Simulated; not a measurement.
# CH5NSiTe at 8 levels of theory: results, times and hardware

CH5NSiTe (SMILES N=C([SiH3])[TeH]) has 9 atoms, and is taken here as neutral and with spin multiplicity 1. A run at the CCSD(T)/def2-TZVPP level (224 basis functions) needed 2.1 min, on 4 threads of an Arm Neoverse V1. Every run below took under five minutes.

Neighbour distances include: C–Te 2.13 Å, Si–C 1.89 Å, C–N 1.26 Å, Te–H 1.66 Å. Single points, run with an electronic-structure code. Settings: core potential. Each one ran with 4 threads of an Arm Neoverse V1.

| Method | Basis | Energy (hartree) | Correlation energy (hartree) | HOMO–LUMO gap (eV) | Dipole (D) | Wall time | Notes |
| --- | --- | --- | --- | --- | --- | --- | --- |
| PBE-D4 | def2-TZVPP (224 functions) | −653.12158 | – | 3.40 | 1.72 | 2.3 s | also forces |
| r²SCAN-D4 | def2-TZVPP (224 functions) | −653.41412 | – | 3.76 | 1.86 | 4.3 s | also forces |
| B3LYP-D4 | def2-TZVPP (224 functions) | −653.51935 | – | 4.95 | 1.85 | 4.1 s | also forces |
| PBE0-D4 | def2-TZVPP (224 functions) | −653.16908 | – | 5.36 | – | 2.8 s |  |
| ωB97X-V | def2-TZVPP (224 functions) | −653.29584 | – | 9.69 | – | 7.5 s |  |
| B2PLYP | def2-TZVPP (224 functions) | −653.01157 | – | – | – | 5.5 s | 11 frozen orbitals |
| MP2 | def2-QZVPP (416 functions) | −652.33383 | −1.15075 | – | – | 21 s | 11 frozen orbitals |
| CCSD(T) | def2-TZVPP (224 functions) | −652.16942 | −1.00183 | – | – | 2.1 min | 11 frozen orbitals |

At the same numerical settings on the same kind of machine, r²SCAN-D4/def2-TZVPP took about 1.9 times as long as PBE-D4/def2-TZVPP, and B3LYP-D4/def2-TZVPP about 1.8 times. No ratio to PBE-D4/def2-TZVPP is drawn for the other higher levels, since the runs differ in settings.

The CCSD(T)/def2-TZVPP run was launched with `dft run in.yaml --threads 4 --pin off --events-out ev --progress --plain --max-ram 10444MiB`.

Times are wall-clock times, each measured once on a shared host, where other jobs can slow it. The program was a development build of December 2026, and later builds may differ in speed. Unless noted, its times include a search for a lower state from other starts. Results belong to these settings; their convergence is not shown here.
